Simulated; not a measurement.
# C3H8GaN at 11 levels of theory: results, times and hardware

C3H8GaN (SMILES CC=C[NH][GaH2]) has 13 atoms, and is taken here as neutral and with spin multiplicity 1. A run at the CCSD(T)/def2-SVP level (128 basis functions) needed 4.4 s, on 4 threads of an Intel Xeon 6975P-C (Granite Rapids).

Neighbour distances include: Ga–N 1.84 Å, C–N 1.38 Å, C–C 1.34 to 1.49 Å, Ga–H 1.55 to 1.56 Å. Single points, computed with an electronic-structure code. Hardware for each run: 4 threads of an Intel Xeon 6975P-C (Granite Rapids).

| Method | Basis | Energy (hartree) | Correlation energy (hartree) | HOMO–LUMO gap (eV) | Dipole (D) | Wall time | Notes |
| --- | --- | --- | --- | --- | --- | --- | --- |
| LDA | def2-TZVPP (284 functions) | −2094.18909 | – | 2.93 | – | 1.0 s |  |
| revPBE-D4 | def2-TZVPP (284 functions) | −2098.62721 | – | 3.02 | – | 1.6 s |  |
| B97M-V | def2-TZVPP (284 functions) | −2098.41876 | – | 3.19 | – | 5.5 s |  |
| r²SCAN-D4 | def2-TZVPP (284 functions) | −2098.67552 | – | 3.33 | 0.69 | 3.0 s | also forces |
| HSE06-D4 | def2-TZVPP (284 functions) | −2098.31999 | – | 3.94 | – | 2.7 s |  |
| LC-ωPBE | def2-TZVPP (284 functions) | −2098.42488 | – | 9.22 | – | 1.9 s |  |
| PBE0-D4 | def2-TZVPP (284 functions) | −2098.33146 | – | 4.69 | – | 2.3 s |  |
| PBE-QIDH | def2-TZVPP (284 functions) | −2097.95971 | – | – | – | 4.5 s | 13 frozen orbitals |
| MP2 | def2-TZVPP (284 functions) | −2096.95421 | −0.94888 | – | – | 3.0 s | 13 frozen orbitals |
| RPA@PBE | def2-TZVPP (284 functions) | −2097.47835 | −1.54560 | – | – | 4.8 s | 13 frozen orbitals |
| CCSD(T) | def2-SVP (128 functions) | −2096.43563 | −0.87125 | – | – | 4.4 s | 13 frozen orbitals |

On like hardware and at like settings, PBE-QIDH/def2-TZVPP took about 4.5 times as long as LDA/def2-TZVPP, MP2/def2-TZVPP about 3.0 times and RPA@PBE/def2-TZVPP about 4.8 times. No ratio to LDA/def2-TZVPP is drawn for r²SCAN-D4/def2-TZVPP or CCSD(T)/def2-SVP, since the runs differ in settings.

The CCSD(T)/def2-SVP run was launched with `dft run in.yaml --threads 4 --pin off --events-out ev --progress --plain --max-ram 10444MiB`.

Times are wall-clock times, each measured once on a shared host, where other jobs can slow it. The program was a development build of December 2026, and later builds may differ in speed. Unless noted, its times include a search for a lower state from other starts. Results belong to these settings; their convergence is not shown here.
